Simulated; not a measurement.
# Timings for CH2BIZn: HF and r²SCAN

CH2BIZn has 6 atoms, and is taken here as neutral and with spin multiplicity 3, which need not be its ground state. A run at the r²SCAN-D4/def2-SVP level (95 basis functions) needed 7.5 s, on 1 thread of an Arm Neoverse V1. Every run below took under a minute.

Neighbour distances include: Zn–I 3.20 Å, B–I 2.17 Å, Zn–C 2.19 Å, B–C 1.47 Å. Single points, run with an electronic-structure code. Settings: unrestricted. Each one ran with 1 thread of an Arm Neoverse V1.

| Method | Basis | Energy (hartree) | Wall time | Notes |
| --- | --- | --- | --- | --- |
| r²SCAN-D4 | def2-SVP (95 functions) | −2140.93478 | 7.5 s | no search from other starts; core potential |
| HF | STO-3G (57 functions) | −8671.08675 | 49 s |  |

No ratio is drawn from the two times, since the runs differ in settings. ⟨S²⟩ of the unrestricted determinant reaches 2.91, against 2.00 for a pure spin state.

The r²SCAN-D4/def2-SVP run was launched with `dft run input.yaml --threads 1 --pin off --max-ram 2610MiB --events-out events.jsonl --progress --plain --runs-dir runs`.

Times are wall-clock times, each measured once on a host shared with other jobs, which makes it rough. The times of the program are those of a development build of December 2026. Unless noted, its times include a search for a lower state from other starts. Results belong to these settings; their convergence is not shown here.
